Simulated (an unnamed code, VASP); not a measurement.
# How long does PBE0 take for CdBiS2?

The system is a crystal of composition CdBiS2. A run at the PBE0 level (4 atoms, 3×3×2 k mesh) finished in 9.1 min in VASP, with 1 MPI rank on an Intel Xeon Platinum 8375C (Ice Lake).

Cell: 4 atoms, space group P-3m1, edges of 3.665, 3.665 and 6.848 Å, angles of 90°, 90° and 60°, 19.92 Å³ per atom. Single points with forces and stress, run with VASP 6.6.1. Settings: no spin polarisation. Each one ran with 1 MPI rank on an Intel Xeon Platinum 8375C (Ice Lake).
- PBE (plane waves to 500 eV with PAW (Bi_d, Cd, S); 11×11×5 mesh): 4.1 min; no gap, pressure 17.6 GPa, largest force 1.043 eV/Å
- PBE0 (plane waves to 400 eV with PAW (Bi_d, Cd, S); 3×3×2 mesh): 9.1 min; no gap, pressure 15.7 GPa, largest force 0.633 eV/Å

No ratio is drawn from the two times, since the runs differ in settings. The forces show that the atoms are well away from equilibrium. The time of PBE0 includes a first step with PBE, which took 11 s.

Starting cell: 4 atoms, space group P-3m1, edges of 3.666, 3.666 and 6.849 Å, angles of 90°, 90° and 60°, 19.93 Å³ per atom. Relaxation of the atoms, computed with the unnamed code. Further output: DOS, Bader charges, populations and fields on a grid. Settings: plane waves to 500 eV with fully relativistic PAW; a 6×6×3 k mesh; noncollinear spin; started from an earlier run; r²SCAN+SOC. Result: no gap.

Each step of the PBE0 run was launched with `mpirun -np 1 vasp_std > vasp.out`.

Each time is the wall time of a single run on a shared host, where other jobs can slow it. The 3×3×2 mesh is coarse, and a denser one would cost more. Results belong to these settings; their convergence is not shown here.
